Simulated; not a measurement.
# CH3B2FO: results and run times by method

CH3B2FO has 8 atoms, and is taken here as neutral and with spin multiplicity 1. A run at the r²SCAN-D4/def2-SVP level (85 basis functions) took 1.7 s, on 1 thread of an Arm Neoverse V2. Every run below took under ten seconds.

Neighbour distances include: B–F 1.31 Å, B–O 1.31 Å, B–C 1.40 Å, O–H 0.96 Å. No bond of normal length joins CBF and BH3O, which come within 1.89 Å. Single points, run with an electronic-structure code. Each one ran with 1 thread of an Arm Neoverse V2.
- r²SCAN-D4 (def2-SVP, 85 functions; no search from other starts): 1.7 s; energy −264.14072 hartree
- HF (STO-3G, 28 functions): 0.18 s; energy −259.55013 hartree

No ratio is drawn from the two times, since the runs differ in settings.

The r²SCAN-D4/def2-SVP run was launched with `dft run input.yaml --threads 1 --pin off --max-ram 2610MiB --events-out events.jsonl --progress --plain --runs-dir runs`.

Times are wall-clock times, each measured once on a host shared with other jobs, which makes it rough. The times of the program are those of a development build of December 2026. Unless noted, its times include a search for a lower state from other starts. Results belong to these settings; their convergence is not shown here.
